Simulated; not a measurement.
# Timings for BaIrO3: PBE and r²SCAN

The system is a crystal of composition BaIrO3. A run at the r²SCAN level (5 atoms, 8×8×8 k mesh) needed 10 s, on 1 thread of an Arm Neoverse V1. Every run below took under a minute.

Cell: 5 atoms, space group Pm-3m, edges of 4.058 Å, angles of 90°, 13.37 Å³ per atom. Single points with forces and stress, run with an electronic-structure code. Settings: an 8×8×8 k mesh; no spin polarisation. Hardware for each run: 1 thread of an Arm Neoverse V1.
- PBE (plane waves to 420 eV with PAW; also bands on a path, DOS, Bader charges, populations and fields on a grid): 50 s; no gap, pressure 0.0 GPa
- r²SCAN (plane waves to 500 eV with PAW): 10 s; no gap, pressure −4.2 GPa

No ratio is drawn from the two times, since the runs differ in settings.

The r²SCAN run was launched with `dft run input.yaml --threads 1 --pin off --max-ram 2560MiB --backend cpu --events-out ev --progress --plain --runs-dir out`.

Times are wall-clock times, each measured once on a shared host, where other jobs can slow it. The program was a development build of December 2026, and later builds may differ in speed. Results belong to these settings; their convergence is not shown here.
